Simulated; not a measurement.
The cost of calculations on BICl2

BICl2 has 4 atoms, and is taken here with a charge of −1 and with spin multiplicity 2. A run at the PBE0-D4/def2-TZVPD level (188 basis functions) needed 6.0 s, on 4 threads of an Arm Neoverse V2, building on an earlier run. Every run below took under ten seconds.

Neighbour distances: B–I 2.12 Å, B–Cl 1.74 Å. Single points, computed with an electronic-structure code. Settings: def2-TZVPD (188 functions); unrestricted; no search from other starts; core potential; started from an earlier run. Each run used 4 threads of an Arm Neoverse V2.

Method     Energy (hartree)  Wall time
PBE-D4     −1242.69657       7.5 s
r²SCAN-D4  −1243.15995       7.0 s
PBE0-D4    −1242.80009       6.0 s

No ratio to PBE-D4 is drawn for r²SCAN-D4 or PBE0-D4, because of a start from an earlier run. The highest filled level lies above zero in at least one run, where the extra charge is then held only by the finite basis.

The PBE0-D4 run was launched with:
    dft run in.yaml --threads 4 --pin off --events-out ev --progress --plain --max-ram 3916MiB

Times are wall-clock times, each measured once on a shared host, where other jobs can slow it. The program was a development build of December 2026, and later builds may differ in speed. The results hold for the settings shown, and need not be converged.
